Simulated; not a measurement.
# B2H2IF: results and run times by method

B2H2IF has 6 atoms, and is taken here as neutral and with spin multiplicity 1. A run at the CCSD(T)/def2-TZVPP level (171 basis functions) took 83 s, on 2 threads of an Intel Xeon Platinum 8259CL (Cascade Lake). Every run below took under five minutes.

Neighbour distances: I–F 2.04 Å, B–I 2.17 Å, B–B 1.54 Å, B–H 1.18 Å. Single points, computed with an electronic-structure code. Settings: def2-TZVPP (171 functions); core potential. Each run used 2 threads of an Intel Xeon Platinum 8259CL (Cascade Lake).

| Method | Energy (hartree) | Correlation energy (hartree) | HOMO–LUMO gap (eV) | Wall time | Notes |
| --- | --- | --- | --- | --- | --- |
| PBE-D4 | −448.23905 | – | – | 3.0 s |  |
| r²SCAN-D4 | −448.45786 | – | – | 5.5 s |  |
| B3LYP-D4 | −448.52343 | – | – | 4.6 s |  |
| PBE0-D4 | −448.25990 | – | 4.52 | 4.3 s |  |
| ωB97M-V | −448.33241 | – | – | 12 s |  |
| CCSD(T) | −447.54510 | −1.00237 | – | 83 s | 7 frozen orbitals |

With matching settings and hardware, r²SCAN-D4 took about 1.8 times as long as PBE-D4, ωB97M-V about 3.8 times and CCSD(T) about 28 times.

The CCSD(T) run was launched with `dft run in.yaml --threads 2 --pin off --events-out ev --progress --plain --max-ram 4352MiB`.

Each time is the wall time of a single run on a host shared with other jobs, which makes it rough. The program was a development build of December 2026, and later builds may differ in speed. Unless noted, its times include a search for a lower state from other starts. The results hold for the settings shown, and need not be converged.
